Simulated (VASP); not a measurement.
# What PBE and r²SCAN cost for BaGeP2O8

The system is a crystal of composition BaGeP2O8. A run at the r²SCAN level (12 atoms, 3×3×2 k mesh) needed 5.4 min in VASP, with 1 MPI rank on an Intel Xeon. Every run below took under ten minutes.

Cell: 12 atoms, space group C2/m, edges of 4.723, 4.723 and 7.715 Å, angles of 85.8°, 85.8° and 65°, 12.95 Å³ per atom. Single points with forces and stress, run with VASP 6.6.1. Settings: a 3×3×2 k mesh; no spin polarisation. Each one ran with 1 MPI rank on an Intel Xeon.
- PBE (plane waves to 600 eV with PAW (Ba_sv, Ge_d, O, P); also fields on a grid): 1.9 min; gap 4.70 eV, pressure 5.6 GPa, largest force 1.060 eV/Å
- r²SCAN (plane waves to 660 eV with PAW (Ba_sv, Ge_d, O, P)): 5.4 min; gap 5.40 eV, pressure −0.3 GPa, largest force 1.430 eV/Å

No cost ratio is given, since the runs differ in settings. The forces show that the atoms are well away from equilibrium. The time of r²SCAN includes a first step with PBE, which took 1.8 min.

Each step of the r²SCAN run was launched with `mpirun -np 1 vasp_std > vasp.out`.

Times are wall-clock times, each measured once on a shared host, where other jobs can slow it. Gaps are read on the k mesh, which can miss the band edges. Results belong to these settings; their convergence is not shown here.
